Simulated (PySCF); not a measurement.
# What mPW1PW91 and PBE0 cost for C5H7ClO2

C5H7ClO2 (SMILES CC(=O)C(C=O)CCl) has 15 atoms, and is taken here as neutral and with spin multiplicity 1. A run at the PBE0/def2-SVP level (151 basis functions) finished in 9.2 s in PySCF, on 1 thread of an Arm Neoverse V2. Every run below took under a minute.

Neighbour distances: C–Cl 1.79 Å, C–O 1.20 Å, C–C 1.50 to 1.55 Å, C–H 1.09 to 1.10 Å. NMR calculation, computed with PySCF 2.14.0 (with in-house routines). Settings: pcSseg-1 (178 functions); density fitting. mPW1PW91 took 22 s on 1 thread of an Arm Neoverse V2. Result: mean C shielding 76.5 ppm, mean H shielding 27.62 ppm, HOMO–LUMO gap 5.94 eV.

The geometry is the same as above. Single point, run with PySCF 2.14.0 (with in-house routines). Settings: def2-SVP (151 functions); density fitting. PBE0 took 9.2 s on 1 thread of an Arm Neoverse V2. Result: energy −804.43389 hartree, HOMO–LUMO gap 5.92 eV, dipole 2.92 D.

Each time is the wall time of a single run on a host shared with other jobs, which makes it rough. Results belong to these settings; their convergence is not shown here.
